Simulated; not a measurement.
# Co36: results and run times by method

The system is a slab of composition Co36. A run at the r²SCAN level (36 atoms, 4×4×1 k mesh) took 45 s, on one NVIDIA H100 GPU and 2 threads of an AMD EPYC 7R13 (Zen 3). Every run below took under a minute.

Cell: 36 atoms, edges of 7.530, 7.530 and 22.607 Å, angles of 90°, 90° and 60°. Single points with forces, run with an electronic-structure code. Settings: a 4×4×1 k mesh; spin-polarised. Each one ran with one NVIDIA H100 GPU and 2 threads of an AMD EPYC 7R13 (Zen 3).
- PBE (plane waves to 420 eV with PAW): 9.3 s; no gap, largest force 0.709 eV/Å, net moment 62.29 μB
- RPBE (plane waves to 420 eV with PAW): 18 s; no gap, largest force 0.721 eV/Å, net moment 62.55 μB
- r²SCAN (plane waves to 500 eV with PAW): 45 s; no gap, largest force 0.861 eV/Å, net moment 66.49 μB

No ratio to PBE is drawn for r²SCAN, since the runs differ in settings. The forces show that the atoms are well away from equilibrium.

Times are wall-clock times, each measured once on a shared host, where other jobs can slow it. Other jobs may have used the GPU too. The program was a development build of December 2026, and later builds may differ in speed. Results belong to these settings; their convergence is not shown here.
